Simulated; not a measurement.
# What PBE and CCSDT(Q) cost for ZrF2

ZrF2 has 3 atoms, and is taken here with a charge of +1 and with spin multiplicity 6, which need not be its ground state. A run at the CCSDT(Q)/def2-SVP level (59 basis functions) took 43 s, on one NVIDIA H100 GPU and 2 threads of an AMD EPYC 7R13 (Zen 3).

Neighbour distances: Zr–F 2.03 Å. Single points, computed with an electronic-structure code. Settings: def2-SVP (59 functions); unrestricted; core potential.

| Method | Energy (hartree) | Correlation energy (hartree) | Wall time | Hardware | Notes |
| --- | --- | --- | --- | --- | --- |
| PBE | −245.72285 | – | 89 s | 1 thread, AMD EPYC 7R13 (Zen 3) |  |
| r²SCAN | −245.85755 | – | 3.0 min | 1 thread, AMD EPYC 7R13 (Zen 3) |  |
| HF | −244.75179 | – | 6.0 s | 1 thread, AMD EPYC 7R13 (Zen 3) |  |
| B3LYP | −245.92643 | – | 77 s | 1 thread, AMD EPYC 7R13 (Zen 3) |  |
| PBE0 | −245.72071 | – | 53 s | 1 thread, AMD EPYC 7R13 (Zen 3) |  |
| ωB97M-V | −245.77941 | – | 3.6 min | 1 thread, AMD EPYC 7R13 (Zen 3) |  |
| B2PLYP | −245.61423 | – | 57 s | 1 thread, AMD EPYC 7R13 (Zen 3) | 6 frozen orbitals |
| RPA@PBE | −245.26909 | −0.55249 | 3.0 min | 1 thread, AMD EPYC 7R13 (Zen 3) | 6 frozen orbitals |
| CCSD(T) | −245.08218 | −0.33040 | 93 s | 1 thread, AMD EPYC 7R13 (Zen 3) | 6 frozen orbitals |
| CCSDT(Q) | −245.08320 | −0.33141 | 43 s | 1 × NVIDIA H100 + 2 threads, AMD EPYC 7R13 (Zen 3) | 6 frozen orbitals |

No ratio to PBE is drawn for the higher levels, because of different hardware or searches for a lower state. CCSDT(Q) lies 1.02 millihartree below CCSD(T).

The CCSDT(Q) run was launched with `dft run in.yaml --threads 2 --pin off --events-out ev --progress --plain --max-ram 24576MiB --backend cuda --devices 0, --max-vram 18GiB`.

Each time is the wall time of a single run on a shared host, where other jobs can slow it. Other jobs may have used the GPU too. The times of the program are those of a development build of December 2026. Unless noted, its times include a search for a lower state from other starts. Results belong to these settings; their convergence is not shown here.
